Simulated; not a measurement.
# C2H2F2OSi: results and run times by method

C2H2F2OSi (SMILES OC1=C(F)[SiH]1F) has 8 atoms, and is taken here as neutral and with spin multiplicity 1. A run at the CCSD(T)/def2-TZVPP level (225 basis functions) needed 2.2 min, on 4 threads of an Arm Neoverse V1. Every run below took under five minutes.

Neighbour distances include: Si–F 1.59 Å, Si–C 1.77 to 1.81 Å, C–F 1.32 Å, C–O 1.33 Å. Single points, computed with an electronic-structure code. Each one ran with 4 threads of an Arm Neoverse V1.

| Method | Basis | Energy (hartree) | Correlation energy (hartree) | HOMO–LUMO gap (eV) | Dipole (D) | Wall time | Notes |
| --- | --- | --- | --- | --- | --- | --- | --- |
| LDA | def2-TZVPP (225 functions) | −638.32292 | – | 5.46 | – | 1.1 s |  |
| revPBE-D4 | def2-TZVPP (225 functions) | −641.81581 | – | 5.46 | – | 1.6 s |  |
| B97M-V | def2-TZVPP (225 functions) | −641.80460 | – | 6.02 | – | 6.5 s |  |
| r²SCAN-D4 | def2-TZVPP (225 functions) | −641.78388 | – | 6.07 | 2.52 | 3.9 s | also forces |
| BHLYP-D4 | def2-TZVPP (225 functions) | −641.81576 | – | 9.44 | – | 2.7 s |  |
| HSE06-D4 | def2-TZVPP (225 functions) | −641.47068 | – | 6.83 | – | 2.8 s |  |
| PBE0-D4 | def2-TZVPP (225 functions) | −641.49254 | – | 7.60 | – | 2.6 s |  |
| B2PLYP | def2-TZVPP (225 functions) | −641.63011 | – | – | – | 4.8 s | 10 frozen orbitals |
| MP2 | def2-QZVPP (415 functions) | −640.98722 | −1.24348 | – | – | 15 s | 10 frozen orbitals |
| RPA@PBE | def2-TZVPP (225 functions) | −641.40198 | −1.76228 | – | – | 4.5 s | 10 frozen orbitals |
| CCSD(T) | def2-TZVPP (225 functions) | −640.92506 | −1.20637 | – | – | 2.2 min | 10 frozen orbitals |

With matching settings and hardware, B2PLYP/def2-TZVPP took about 4.6 times as long as LDA/def2-TZVPP, RPA@PBE/def2-TZVPP about 4.3 times and CCSD(T)/def2-TZVPP about 120 times. No ratio to LDA/def2-TZVPP is drawn for r²SCAN-D4/def2-TZVPP or MP2/def2-QZVPP, since the runs differ in settings.

Each time is the wall time of a single run on a host shared with other jobs, which makes it rough. The program was a development build of December 2026, and later builds may differ in speed. Unless noted, its times include a search for a lower state from other starts. The results hold for the settings shown, and need not be converged.
